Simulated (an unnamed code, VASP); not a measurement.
# K7ScTa8O24 at 2 levels of theory: results, times and hardware

The system is a supercell of composition K7ScTa8O24. A run at the HSE06 level (40 atoms, 1×1×1 shifted k mesh) finished in 89 s in the unnamed code, on 7 threads of an Arm Neoverse V2.

Cell: 40 atoms, edges of 7.971 Å, angles of 90°, 12.66 Å³ per atom. Single point with forces, populations and analysis of states, computed with the unnamed code. Settings: plane waves to 420 eV with PAW; a 1×1×1 shifted k mesh; no spin polarisation; symmetry off. HSE06 took 89 s on 7 threads of an Arm Neoverse V2. Result: gap 0.81 eV, largest force 0.231 eV/Å.

At one k point in this cell, the results of HSE06 may be off.

The cell is the same as above. Single point with forces and stress, run with VASP 6.6.1. Settings: plane waves to 520 eV with PAW (K_sv, O, Sc_sv, Ta_pv); a 1×1×1 shifted k mesh; no spin polarisation; symmetry off; PBEsol with 1 MPI rank on an Intel Xeon Platinum 8259CL (Cascade Lake). Result: gap 0.31 eV, pressure 1.7 GPa, largest force 0.245 eV/Å.

The HSE06 run was launched with `dft run in.yaml --threads 7 --pin off --max-ram 13300MiB --runs-dir r --events-out ev --progress --plain`.

Times are wall-clock times, each measured once on a host shared with other jobs, which makes it rough. The unnamed code was a development build of December 2026, and later builds may differ in speed. Gaps lie between the cell's highest filled and lowest empty level on the k mesh. The 1×1×1 mesh is coarse, and a denser one would cost more. Results belong to these settings; their convergence is not shown here.
